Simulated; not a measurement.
# Timings for CH9NOSi3: r²SCAN, CCSD(T) and more

CH9NOSi3 (SMILES O=CN([SiH3])[SiH2][SiH3]) has 15 atoms, and is taken here as neutral and with spin multiplicity 1. A run at the CCSD(T)/def2-SVP level (141 basis functions) needed 73 s, on 2 threads of an AMD EPYC (Zen 3).

Neighbour distances include: Si–Si 2.35 Å, Si–N 1.77 to 1.81 Å, C–O 1.22 Å, C–N 1.37 Å. Single points, run with an electronic-structure code. Each one ran with 2 threads of an AMD EPYC (Zen 3).

| Method | Basis | Energy (hartree) | Correlation energy (hartree) | Wall time | Notes |
| --- | --- | --- | --- | --- | --- |
| MP2 | def2-TZVPP (345 functions) | −1040.34095 | −0.97203 | 38 s | 18 frozen orbitals |
| CCSD(T) | def2-SVP (141 functions) | −1039.73720 | −0.87871 | 73 s | 18 frozen orbitals |

No ratio is drawn from the two times, since the runs differ in settings.

Another geometry was used too. Neighbour distances include: Si–Si 2.31 Å, Si–N 1.75 to 1.78 Å, C–O 1.22 Å, C–N 1.33 Å. Single point, computed with an electronic-structure code. Settings: def2-SVP (141 functions); no search from other starts. r²SCAN-D4 took 6.0 s on 2 threads of an AMD EPYC (Zen 3). Result: energy −1041.42614 hartree, HOMO–LUMO gap 5.51 eV.

The CCSD(T)/def2-SVP run was launched with `dft run input.yaml --threads 2 --pin off --max-ram 5220MiB --events-out events.jsonl --progress --plain --runs-dir runs`.

Each time is the wall time of a single run on a shared host, where other jobs can slow it. The times of the program are those of a development build of December 2026. Unless noted, its times include a search for a lower state from other starts. Results belong to these settings; their convergence is not shown here.
